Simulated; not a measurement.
C2H4BrFSi at 3 levels of theory: results, times and hardware

C2H4BrFSi (SMILES F[SiH2]C=CBr) has 9 atoms, and is taken here as neutral and with spin multiplicity 1. A run at the CCSD(T)/def2-SVP level (112 basis functions) took 20 s, on 2 threads of an Intel Xeon at 2.7 GHz. Every run below took under a minute.

Neighbour distances include: C–Br 1.89 Å, Si–F 1.64 Å, Si–C 1.87 Å, C–C 1.35 Å. Single points, run with an electronic-structure code. Each run used 2 threads of an Intel Xeon at 2.7 GHz.

Method   Basis                       Energy (hartree)  Correlation energy (hartree)  Wall time  Notes
MP2      def2-TZVPP (239 functions)  −3039.94824       −0.96768                      16 s       17 frozen orbitals
CCSD(T)  def2-SVP (112 functions)    −3039.17569       −0.83453                      20 s       17 frozen orbitals

No cost ratio is given, since the runs differ in settings.

Another geometry was used too. Neighbour distances include: C–Br 1.90 Å, Si–F 1.61 Å, Si–C 1.88 Å, C–C 1.32 Å. Single point, run with an electronic-structure code. Settings: def2-SVP (112 functions); no search from other starts. r²SCAN-D4 took 2.3 s on 2 threads of an Intel Xeon at 2.7 GHz. Result: energy −3041.47642 hartree.

The CCSD(T)/def2-SVP run was launched with:
    dft run input.yaml --threads 2 --pin off --max-ram 4350MiB --events-out events.jsonl --progress --plain --runs-dir runs

Times are wall-clock times, each measured once on a host shared with other jobs, which makes it rough. The program was a development build of December 2026, and later builds may differ in speed. Unless noted, its times include a search for a lower state from other starts. The results hold for the settings shown, and need not be converged.
